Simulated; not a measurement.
# The cost of calculations on C3H8OZn

C3H8OZn (SMILES C[CH](C)[Zn][OH]) has 13 atoms, and is taken here as neutral and with spin multiplicity 1. A run at the CCSD(T)/def2-TZVPP level (300 basis functions) needed 24 min, on 4 threads of an Arm Neoverse V1.

Neighbour distances include: Zn–O 1.78 Å, Zn–C 1.95 Å, C–C 1.53 Å, O–H 0.96 Å. Single points, run with an electronic-structure code. Each run used 4 threads of an Arm Neoverse V1.

| Method | Basis | Energy (hartree) | Correlation energy (hartree) | HOMO–LUMO gap (eV) | Dipole (D) | Wall time | Notes |
| --- | --- | --- | --- | --- | --- | --- | --- |
| LDA | def2-TZVPP (300 functions) | −1969.28226 | – | 5.06 | – | 2.5 s |  |
| BLYP-D4 | def2-TZVPP (300 functions) | −1973.86812 | – | 4.98 | – | 3.9 s |  |
| B97M-V | def2-TZVPP (300 functions) | −1973.46925 | – | 5.30 | – | 17 s |  |
| r²SCAN-D4 | def2-TZVPP (300 functions) | −1973.72297 | – | 5.59 | 1.91 | 9.0 s | also forces |
| BHLYP-D4 | def2-TZVPP (300 functions) | −1973.69431 | – | 8.61 | – | 6.5 s |  |
| HSE06-D4 | def2-TZVPP (300 functions) | −1973.36143 | – | 6.20 | – | 6.5 s |  |
| PBE0-D4 | def2-TZVPP (300 functions) | −1973.37463 | – | 6.96 | – | 6.0 s |  |
| PBE-QIDH | def2-TZVPP (300 functions) | −1973.09711 | – | – | – | 11 s | 13 frozen orbitals |
| MP2 | def2-QZVPP (568 functions) | −1972.44177 | −1.38567 | – | – | 47 s | 13 frozen orbitals |
| RPA@PBE | def2-TZVPP (300 functions) | −1972.84271 | −1.91845 | – | – | 11 s | 13 frozen orbitals |
| CCSD(T) | def2-TZVPP (300 functions) | −1972.33248 | −1.32803 | – | – | 24 min | 13 frozen orbitals |

At the same numerical settings on the same kind of machine, PBE-QIDH/def2-TZVPP took about 4.4 times as long as LDA/def2-TZVPP, RPA@PBE/def2-TZVPP about 4.4 times and CCSD(T)/def2-TZVPP about 570 times. No ratio to LDA/def2-TZVPP is drawn for r²SCAN-D4/def2-TZVPP or MP2/def2-QZVPP, since the runs differ in settings.

The CCSD(T)/def2-TZVPP run was launched with `dft run in.yaml --threads 4 --pin off --events-out ev --progress --plain --max-ram 11315MiB`.

Times are wall-clock times, each measured once on a shared host, where other jobs can slow it. The times of the program are those of a development build of December 2026. Unless noted, its times include a search for a lower state from other starts. The results hold for the settings shown, and need not be converged.
